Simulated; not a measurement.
# The cost of calculations on C4H7B3

C4H7B3 (SMILES BB1C=CC(B)=C1) has 14 atoms, and is taken here as neutral and with spin multiplicity 1. A run at the CCSD(T)/def2-SVP level (133 basis functions) finished in 26 s, on 2 threads of an Intel Xeon Platinum 8259CL (Cascade Lake). Every run below took under a minute.

Neighbour distances include: C–C 1.35 to 1.51 Å, B–C 1.54 to 1.62 Å, B–B 1.65 Å, C–H 1.09 to 1.10 Å. Single points, computed with an electronic-structure code. Hardware for each run: 2 threads of an Intel Xeon Platinum 8259CL (Cascade Lake).
- MP2 (def2-TZVPP, 315 functions; 7 frozen orbitals): 15 s; energy −230.48328 hartree, correlation energy −0.90360 hartree
- CCSD(T) (def2-SVP, 133 functions; 7 frozen orbitals): 26 s; energy −230.18166 hartree, correlation energy −0.84973 hartree

No cost ratio is given, since the runs differ in settings.

Another geometry was used too. Neighbour distances include: C–C 1.34 to 1.49 Å, B–C 1.54 to 1.58 Å, B–B 1.61 Å, C–H 1.08 Å. Single point, run with an electronic-structure code. Settings: def2-SVP (133 functions); no search from other starts. r²SCAN-D4 took 2.4 s on 2 threads of an Intel Xeon Platinum 8259CL (Cascade Lake). Result: energy −230.73789 hartree, HOMO–LUMO gap 1.96 eV.

The CCSD(T)/def2-SVP run was launched with `dft run input.yaml --threads 2 --pin off --max-ram 5220MiB --events-out events.jsonl --progress --plain --runs-dir runs`.

Times are wall-clock times, each measured once on a host shared with other jobs, which makes it rough. The program was a development build of December 2026, and later builds may differ in speed. Unless noted, its times include a search for a lower state from other starts. Results belong to these settings; their convergence is not shown here.
